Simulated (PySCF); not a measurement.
# C3H10OSi2: results and run times by method

C3H10OSi2 (SMILES C=CO[SiH2]C[SiH3]) has 16 atoms, and is taken here as neutral and with spin multiplicity 1. An NMR calculation at the PBE0/pcSseg-1 level (166 basis functions) took 77 s in PySCF, on 1 thread of an Intel Xeon at 2.5 GHz.

Neighbour distances include: Si–O 1.63 Å, Si–C 1.89 to 1.90 Å, C–O 1.34 Å, C–C 1.32 Å. NMR calculations, computed with PySCF 2.14.0 (with in-house routines). Settings: density fitting. Hardware for each run: 1 thread of an Intel Xeon at 2.5 GHz.
- OLYP (ANO-RCC-VDZP, 142 functions): 3.5 min; mean C shielding 112.8 ppm, mean H shielding 27.92 ppm, HOMO–LUMO gap 5.14 eV
- PBE0 (pcSseg-1, 166 functions; also field gradients and fields on a grid): 77 s; mean C shielding 106.2 ppm, mean H shielding 27.96 ppm, HOMO–LUMO gap 7.61 eV

No cost ratio is given, since the runs differ in settings.

Times are wall-clock times, each measured once on a shared host, where other jobs can slow it. The results hold for the settings shown, and need not be converged.
